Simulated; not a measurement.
C2H4BFO at 2 levels of theory: results, times and hardware

C2H4BFO (SMILES OC1(F)BC1) has 9 atoms, and is taken here as neutral and with spin multiplicity 3, which need not be its ground state. A run at the PBE0-D4/x2c-TZVPPall level (211 basis functions) needed 9.0 s, on 2 threads of an AMD EPYC 7R32. Every run below took under ten seconds.

Neighbour distances include: C–F 1.38 Å, C–O 1.36 Å, C–C 1.51 Å, B–C 1.54 Å. Single points, run with an electronic-structure code. Settings: unrestricted. Each one ran with 2 threads of an AMD EPYC 7R32.

Method   Basis                         Energy (hartree)  Dipole (D)  Wall time  Notes
PBEsol   aug-cc-pVDZ (151 functions)   −277.06984        –           2.7 s
PBE0-D4  x2c-TZVPPall (211 functions)  −278.34294        2.75        9.0 s      also forces

No ratio is drawn from the two times, since the runs differ in settings.

The PBE0-D4/x2c-TZVPPall run was launched with:
    dft run in.yaml --threads 2 --pin off --events-out ev --progress --plain --max-ram 4352MiB

Each time is the wall time of a single run on a host shared with other jobs, which makes it rough. The times of the program are those of a development build of December 2026. Unless noted, its times include a search for a lower state from other starts. Results belong to these settings; their convergence is not shown here.
